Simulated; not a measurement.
# Timings for Pb5H6O8: PBE and PBE0

Pb5H6O8 has 19 atoms, and is taken here as neutral and with spin multiplicity 3, which need not be its ground state. A run at the PBE0-D4/def2-TZVP level (534 basis functions) finished in 22 s, on one NVIDIA H100 GPU and 2 threads of an AMD EPYC 7R13 (Zen 3). Every run below took under a minute.

Neighbour distances: Pb–Pb 3.35 to 3.43 Å, Pb–O 2.17 to 2.51 Å, O–H 0.98 to 1.06 Å. Single points, computed with an electronic-structure code. Settings: def2-TZVP (534 functions); unrestricted; no search from other starts; density fitting; core potential. Each one ran with one NVIDIA H100 GPU and 2 threads of an AMD EPYC 7R13 (Zen 3).

| Method | Energy (hartree) | Wall time | Notes |
| --- | --- | --- | --- |
| PBE-D4 | −1569.90064 | 7.5 s | started from an earlier run |
| PBE0-D4 | −1569.65141 | 22 s |  |

No cost ratio is given, since the runs differ in settings.

The PBE0-D4 run was launched with `dft run in.yaml --threads 2 --pin off --events-out ev --progress --plain --max-ram 32768MiB --backend cuda --devices 0, --max-vram 18GiB`.

Each time is the wall time of a single run on a host shared with other jobs, which makes it rough. Other jobs may have used the GPU too. The times of the program are those of a development build of December 2026. Results belong to these settings; their convergence is not shown here.
